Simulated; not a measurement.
What HF and r²SCAN cost for CH2SiSn

CH2SiSn (SMILES [CH]1=[Sn]=[SiH]1) has 5 atoms, and is taken here as neutral and with spin multiplicity 3, which need not be its ground state. A run at the r²SCAN-D4/def2-SVP level (68 basis functions) finished in 6.9 s, on 1 thread of an Arm Neoverse N1. Every run below took under ten seconds.

Neighbour distances include: Sn–Si 2.74 Å, Sn–C 2.10 Å, Si–C 1.83 Å, Si–H 1.49 Å. Single points, computed with an electronic-structure code. Settings: unrestricted. Each run used 1 thread of an Arm Neoverse N1.

Method     Basis                    Energy (hartree)  Wall time  Notes
r²SCAN-D4  def2-SVP (68 functions)  −542.88919        6.9 s      no search from other starts; core potential
HF         STO-3G (43 functions)    −6287.28161       5.1 s

No cost ratio is given, since the runs differ in settings. ⟨S²⟩ of the unrestricted determinant reaches 2.17, against 2.00 for a pure spin state.

The r²SCAN-D4/def2-SVP run was launched with:
    dft run input.yaml --threads 1 --pin off --max-ram 2610MiB --events-out events.jsonl --progress --plain --runs-dir runs

Each time is the wall time of a single run on a shared host, where other jobs can slow it. The program was a development build of December 2026, and later builds may differ in speed. Unless noted, its times include a search for a lower state from other starts. The results hold for the settings shown, and need not be converged.
